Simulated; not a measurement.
# How long does CCSD(T) take for AlBH4O?

AlBH4O has 7 atoms, and is taken here as neutral and with spin multiplicity 1. A run at the CCSD(T)/def2-TZVPP level (160 basis functions) needed 25 s, on 2 threads of an Intel Xeon Platinum 8259CL (Cascade Lake). Every run below took under a minute.

Neighbour distances: Al–O 1.58 Å, B–O 1.55 Å, Al–H 1.55 Å, B–H 1.22 Å. Single points, computed with an electronic-structure code. Settings: def2-TZVPP (160 functions). Each run used 2 threads of an Intel Xeon Platinum 8259CL (Cascade Lake).

| Method | Energy (hartree) | Correlation energy (hartree) | HOMO–LUMO gap (eV) | Wall time | Notes |
| --- | --- | --- | --- | --- | --- |
| PBE-D4 | −344.65805 | – | – | 2.5 s |  |
| r²SCAN-D4 | −344.83670 | – | – | 3.7 s |  |
| B3LYP-D4 | −344.96335 | – | – | 3.1 s |  |
| PBE0-D4 | −344.68308 | – | 3.66 | 3.6 s |  |
| ωB97M-V | −344.85813 | – | – | 8.1 s |  |
| CCSD(T) | −344.28390 | −0.48532 | – | 25 s | 7 frozen orbitals |

On like hardware and at like settings, r²SCAN-D4 took about 1.5 times as long as PBE-D4, ωB97M-V about 3.2 times and CCSD(T) about 9.7 times.

The CCSD(T) run was launched with `dft run in.yaml --threads 2 --pin off --events-out ev --progress --plain --max-ram 4352MiB`.

Each time is the wall time of a single run on a shared host, where other jobs can slow it. The program was a development build of December 2026, and later builds may differ in speed. Unless noted, its times include a search for a lower state from other starts. Results belong to these settings; their convergence is not shown here.
